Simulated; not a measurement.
# The cost of calculations on NiAg2O2

The system is a crystal of composition NiAg2O2. A run at the r²SCAN level (10 atoms, 4×6×3 k mesh) took 2.5 min, on 2 threads of an Arm Neoverse V2, building on an earlier run. Every run below took under five minutes.

Starting cell: 5 atoms, space group C2/m, edges of 2.915, 2.915 and 8.205 Å, angles of 100.2°, 100.2° and 60°, 11.82 Å³ per atom. Relaxation of cell and atoms, computed with an electronic-structure code. Further output: populations. Settings: plane waves to 420 eV with PAW; a 6×6×6 k mesh; spin-polarised. PBE took 39 s on 4 threads of an AMD EPYC 9R45 (Zen 5). Result: relaxed volume 12.94 Å³/atom, no gap, net moment 0.88 μB.

Another cell: 10 atoms, space group C2/m, edges of 5.123, 2.958 and 8.325 Å, angles of 90°, 78.2° and 90°, 12.35 Å³ per atom. Single point with forces, stress, bands on a path, DOS, Bader charges, populations and fields on a grid, computed with an electronic-structure code. Settings: plane waves to 500 eV with PAW; a 4×6×3 k mesh; spin-polarised; started from an earlier run. r²SCAN took 2.5 min on 2 threads of an Arm Neoverse V2. Result: no gap, pressure −6.1 GPa, largest force 0.266 eV/Å.

The r²SCAN run was launched with `dft run input.yaml --threads 2 --pin off --max-ram 5120MiB --backend cpu --events-out ev --progress --plain --runs-dir out`.

Times are wall-clock times, each measured once on a shared host, where other jobs can slow it. The times of the program are those of a development build of December 2026. With spin, its times can include a search for a lower state. Results belong to these settings; their convergence is not shown here.
